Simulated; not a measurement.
# C3H6OS at 4 levels of theory: results, times and hardware

C3H6OS (SMILES CC(=O)CS) has 11 atoms, and is taken here as neutral and with spin multiplicity 1. A run at the CCSD(T)/def2-SVP level (104 basis functions) finished in 8.1 s, on 2 threads of an Intel Xeon at 2.7 GHz. Every run below took under ten seconds.

Neighbour distances include: C–S 1.82 Å, C–O 1.21 Å, C–C 1.51 to 1.53 Å, S–H 1.36 Å. Single points, computed with an electronic-structure code. Each run used 2 threads of an Intel Xeon at 2.7 GHz.

| Method | Basis | Energy (hartree) | Correlation energy (hartree) | HOMO–LUMO gap (eV) | Dipole (D) | Wall time | Notes |
| --- | --- | --- | --- | --- | --- | --- | --- |
| PBE0 | def2-TZVPD (251 functions) | −591.06754 | – | 5.99 | 3.35 | 9.0 s | also forces |
| MP2 | def2-TZVPP (250 functions) | −590.48608 | −0.91108 | – | – | 6.3 s | 9 frozen orbitals |
| CCSD(T) | def2-SVP (104 functions) | −590.01745 | −0.80326 | – | – | 8.1 s | 9 frozen orbitals |

No ratio to PBE0/def2-TZVPD is drawn for MP2/def2-TZVPP or CCSD(T)/def2-SVP, since the runs differ in settings.

Another geometry was used too. Neighbour distances include: C–S 1.82 Å, C–O 1.20 Å, C–C 1.50 to 1.51 Å, S–H 1.33 Å. Single point, computed with an electronic-structure code. Settings: def2-SVP (104 functions); no search from other starts. r²SCAN-D4 took 1.5 s on 2 threads of an Intel Xeon at 2.7 GHz. Result: energy −590.93470 hartree.

The CCSD(T)/def2-SVP run was launched with `dft run input.yaml --threads 2 --pin off --max-ram 4350MiB --events-out events.jsonl --progress --plain --runs-dir runs`.

Each time is the wall time of a single run on a host shared with other jobs, which makes it rough. The times of the program are those of a development build of December 2026. Unless noted, its times include a search for a lower state from other starts. Results belong to these settings; their convergence is not shown here.
